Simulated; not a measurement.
The cost of calculations on GaNCl

GaNCl has 3 atoms, and is taken here with a charge of +1 and with spin multiplicity 1. A run at the CCSDT(Q)/cc-pVDZ level (59 basis functions) took 16 s, on 1 thread of an Arm Neoverse V2. Every run below took under a minute.

Neighbour distances: Ga–Cl 2.10 Å, Ga–N 1.76 Å. Single points, run with an electronic-structure code. Hardware for each run: 1 thread of an Arm Neoverse V2.

Method    Basis                   Energy (hartree)  Correlation energy (hartree)  Wall time  Notes
PBE       cc-pVDZ (59 functions)  −2438.82225       –                             16 s       unrestricted
B97M-V    cc-pVDZ (59 functions)  −2438.86293       –                             34 s       unrestricted
r²SCAN    cc-pVDZ (59 functions)  −2439.29366       –                             21 s       unrestricted
HF        cc-pVDZ (59 functions)  −2436.82635       –                             2.5 s      unrestricted
B3LYP     cc-pVDZ (59 functions)  −2439.42407       –                             8.5 s      unrestricted
PBE0      cc-pVDZ (59 functions)  −2438.89690       –                             6.0 s      unrestricted
ωB97M-V   cc-pVDZ (59 functions)  −2439.21749       –                             28 s       unrestricted
B2PLYP    cc-pVDZ (59 functions)  −2438.75429       –                             7.0 s      20 frozen orbitals; unrestricted
MP2       6-31G (51 functions)    −2436.80450       −0.35513                      4.7 s      no frozen orbitals; unrestricted
RPA@PBE   cc-pVDZ (59 functions)  −2437.26330       −0.49213                      19 s       20 frozen orbitals; unrestricted
CCSD(T)   cc-pVDZ (59 functions)  −2437.09636       −0.33899                      2.1 s      20 frozen orbitals
CCSDT(Q)  cc-pVDZ (59 functions)  −2437.10769       −0.35031                      16 s       20 frozen orbitals

At the same numerical settings on the same kind of machine, CCSDT(Q)/cc-pVDZ took about 7.7 times as long as CCSD(T)/cc-pVDZ. ⟨S²⟩ of the unrestricted determinant reaches 1.01, against 0.00 for a pure spin state. CCSDT(Q)/cc-pVDZ lies 11.33 millihartree below CCSD(T)/cc-pVDZ.

The CCSDT(Q)/cc-pVDZ run was launched with:
    dft run in.yaml --threads 1 --pin off --events-out ev --progress --plain --max-ram 2393MiB

Times are wall-clock times, each measured once on a shared host, where other jobs can slow it. The program was a development build of December 2026, and later builds may differ in speed. Unless noted, its times include a search for a lower state from other starts. Results belong to these settings; their convergence is not shown here.
